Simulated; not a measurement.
# What PBE and r²SCAN cost for RuZn47O48

The system is a supercell of composition RuZn47O48 with a charge of +2 per cell. A run at the r²SCAN level (96 atoms, 1×1×1 k mesh) finished in 13 s, on one NVIDIA H100 GPU and 4 threads of an AMD EPYC 7R13 (Zen 3). Every run below took under a minute.

Cell: 96 atoms, edges of 11.362, 11.362 and 10.588 Å, angles of 90°, 90° and 120°, 12.33 Å³ per atom. Single points with forces, run with an electronic-structure code. Settings: a 1×1×1 k mesh; spin-polarised; total moment held. Each one ran with one NVIDIA H100 GPU and 4 threads of an AMD EPYC 7R13 (Zen 3).

| Method | Basis | Gap (eV) | Largest force (eV/Å) | Net moment (μB) | Wall time | Notes |
| --- | --- | --- | --- | --- | --- | --- |
| PBE | PAW (an earlier set), 420 eV | none | 0.014 | 2.00 | 6.7 s | started from an earlier run |
| r²SCAN | PAW (an earlier set), 500 eV | none | 0.192 | 2.00 | 13 s |  |

No ratio is drawn from the two times, since the runs differ in settings.

Times are wall-clock times, each measured once on a host shared with other jobs, which makes it rough. Other jobs may have used the GPU too. The program was a development build of December 2026, and later builds may differ in speed. With spin, its times can include a search for a lower state. The 1×1×1 mesh is coarse, and a denser one would cost more. Results belong to these settings; their convergence is not shown here.
